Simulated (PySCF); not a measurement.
# How long does G₀W₀@PBE0 take for TiHSCl3?

The system is TiHSCl3 in a periodic box. A run at the G₀W₀@PBE0 level (6 atoms, 1×1×1 k mesh) finished in 2.1 min in PySCF, on 2 threads of an Arm Neoverse V1, building on an earlier run. Every run below took under five minutes.

Cell: 6 atoms, edges of 13.000, 12.000 and 12.000 Å, angles of 90°. Single points, computed with PySCF 2.14.0. Settings: Gaussian basis 6-31g* (all-electron); a 1×1×1 k mesh; no spin polarisation; integrals read from an earlier run. Each run used 2 threads of an Arm Neoverse V1.
- RPA@PBE (25 frozen bands; time includes a second solve with a finite-size correction): 99 s; correlation energy −6.031 eV/atom
- G₀W₀@PBE0 (25 frozen bands): 2.1 min; gap 7.64 eV

No ratio is drawn from the two times, because of a start from an earlier run. The 7.64 eV of G₀W₀@PBE0 is a quasiparticle gap; its starting point has 4.62 eV.

The G₀W₀@PBE0 run was launched with `OMP_NUM_THREADS=2 python -u run.py > log`.

Times are wall-clock times, each measured once on a shared host, where other jobs can slow it. Gaps lie between the cell's highest filled and lowest empty level on the k mesh. The results hold for the settings shown, and need not be converged.
